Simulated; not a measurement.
# How long does RPA@PBE take for Mo3P3?

Mo3P3 has 6 atoms, and is taken here as neutral and with spin multiplicity 2. A run at the RPA@PBE/def2-TZVP level (231 basis functions) took 36 s, on 4 threads of an AMD EPYC 7R43 (Zen 3), building on an earlier run. Every run below took under five minutes.

Neighbour distances: Mo–Mo 2.14 to 2.53 Å, Mo–P 2.37 to 2.52 Å, P–P 2.21 Å. Single points, computed with an electronic-structure code. Settings: def2-TZVP (231 functions); unrestricted; no search from other starts; core potential; started from an earlier run. Each one ran with 4 threads of an AMD EPYC 7R43 (Zen 3).

| Method | Energy (hartree) | Correlation energy (hartree) | Dipole (D) | Wall time | Notes |
| --- | --- | --- | --- | --- | --- |
| PBE-D4 | −1228.46466 | – | – | 20 s |  |
| r²SCAN-D4 | −1228.82713 | – | – | 58 s |  |
| HF | −1224.74590 | – | – | 63 s |  |
| LC-ωPBE | −1228.36165 | – | – | 1.7 min |  |
| PBE0-D4 | −1228.36174 | – | 2.19 | 96 s | also forces |
| MP2 | −1226.48545 | −1.73953 | – | 35 s | 15 frozen orbitals |
| RPA@PBE | −1227.16219 | −2.62720 | – | 36 s | 15 frozen orbitals |

No ratio to PBE-D4 is drawn for the higher levels, because of different settings or a start from an earlier run. ⟨S²⟩ of the unrestricted determinant reaches 4.20, against 0.75 for a pure spin state.

The RPA@PBE run was launched with `dft run in.yaml --threads 4 --pin off --events-out ev --progress --plain --max-ram 4787MiB`.

Each time is the wall time of a single run on a host shared with other jobs, which makes it rough. The times of the program are those of a development build of December 2026. Results belong to these settings; their convergence is not shown here.
